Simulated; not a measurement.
Timings for Sr32MgO32: r²SCAN and HSE06

The system is a supercell of composition Sr32MgO32. A run at the HSE06 level (65 atoms, 1×1×1 shifted k mesh) took 15 s, on one NVIDIA GB200 GPU and 8 threads of an Arm Neoverse V2.

Cell: 65 atoms, edges of 10.245 Å, angles of 90°, 16.55 Å³ per atom. Single points with forces, populations and analysis of states, computed with an electronic-structure code. Settings: a 1×1×1 shifted k mesh; no spin polarisation; symmetry off. Each one ran with one NVIDIA GB200 GPU and 8 threads of an Arm Neoverse V2.

Method  Basis        Gap (eV)  Largest force (eV/Å)  Wall time
r²SCAN  PAW, 500 eV  0.09      0.157                 4.1 s
HSE06   PAW, 420 eV  0.33      0.181                 15 s

No cost ratio is given, since the runs differ in settings. At one k point in this cell, the results of HSE06 may be off.

The HSE06 run was launched with:
    dft run in.yaml --threads 8 --pin off --max-ram 118750MiB --runs-dir r --events-out ev --progress --plain --backend cuda --devices 0, --max-vram 170GiB

Each time is the wall time of a single run on a shared host, where other jobs can slow it. Other jobs may have used the GPU too. The program was a development build of December 2026, and later builds may differ in speed. Gaps lie between the cell's highest filled and lowest empty level on the k mesh. Results belong to these settings; their convergence is not shown here.
